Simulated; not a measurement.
# How long does PBE0 take for BeI2?

BeI2 has 3 atoms, and is taken here as neutral and with spin multiplicity 3, which need not be its ground state. A run at the PBE0-D4/def2-TZVP level (119 basis functions) took 34 s, on 4 threads of an Arm Neoverse V1.

Neighbour distances: Be–I 2.17 Å. Single points, computed with an electronic-structure code. Settings: def2-TZVP (119 functions); unrestricted; no search from other starts; core potential. Each one ran with 4 threads of an Arm Neoverse V1.
- PBE-D4 (started from an earlier run): 6.5 s; energy −610.04608 hartree
- r²SCAN-D4 (started from an earlier run): 15 s; energy −610.31885 hartree
- PBE0-D4: 34 s; energy −610.09288 hartree

No ratio to PBE-D4 is drawn for r²SCAN-D4 or PBE0-D4, because of different settings or a start from an earlier run.

The PBE0-D4 run was launched with `dft run in.yaml --threads 4 --pin off --events-out ev --progress --plain --max-ram 3916MiB`.

Times are wall-clock times, each measured once on a shared host, where other jobs can slow it. The program was a development build of December 2026, and later builds may differ in speed. Results belong to these settings; their convergence is not shown here.
